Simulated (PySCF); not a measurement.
# C3H9Gd at 4 levels of theory: results, times and hardware

C3H9Gd has 13 atoms, and is taken here as neutral and with spin multiplicity 1. A run at the TPSSh level (120 basis functions) finished in 13 s in PySCF, on 2 threads of an Arm Neoverse V1, building on an earlier run. Every run below took under a minute.

Neighbour distances: Gd–C 2.39 Å, C–H 1.12 Å. Single points with forces, run with PySCF 2.14.0. Settings: Gd lcecp-1-SVP with ECP53, C def2-SVP, H def2-SVP (120 functions); density fitting; 7 f electrons in the core, outside the multiplicity; started from an earlier run. Hardware for each run: 2 threads of an Arm Neoverse V1.

| Method | Energy (hartree) | HOMO–LUMO gap (eV) | Dipole (D) | Wall time |
| --- | --- | --- | --- | --- |
| PBE | −155.33249 | 2.74 | 4.30 | 8.3 s |
| revPBE | −155.50646 | 2.76 | 4.40 | 8.3 s |
| TPSS | −155.53708 | 2.95 | 4.67 | 14 s |
| TPSSh | −155.51985 | 3.64 | 4.86 | 13 s |

No ratio to PBE is drawn for TPSS or TPSSh, because of a start from an earlier run.

The TPSSh run was launched with `OMP_NUM_THREADS=2 python run.py`.

Each time is the wall time of a single run on a host shared with other jobs, which makes it rough. Results belong to these settings; their convergence is not shown here.
